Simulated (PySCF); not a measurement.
What ωB97X and PBE0 cost for LiN2H4

LiN2H4 has 7 atoms, and is taken here with a charge of +1 and with spin multiplicity 1. An NMR calculation at the PBE0/pcSseg-1 level (66 basis functions) took 1.6 s in PySCF, on 1 thread of an Arm Neoverse V1. Every run below took under ten seconds.

Neighbour distances: N–N 1.44 Å, Li–N 1.96 to 1.97 Å, N–H 1.02 Å. NMR calculation, computed with PySCF 2.14.0 (with in-house routines). Settings: pcSseg-1 (66 functions); density fitting. PBE0 took 1.6 s on 1 thread of an Arm Neoverse V1. Result: mean H shielding 27.87 ppm, HOMO–LUMO gap 8.00 eV.

The geometry is the same as above. Single point, computed with PySCF 2.14.0 (with in-house routines). Settings: def2-TZVP (100 functions); density fitting. ωB97X-D3(BJ) took 1.5 s on 1 thread of an Arm Neoverse V1. Result: energy −119.31827 hartree, HOMO–LUMO gap 11.77 eV.

Each time is the wall time of a single run on a shared host, where other jobs can slow it. The results hold for the settings shown, and need not be converged.
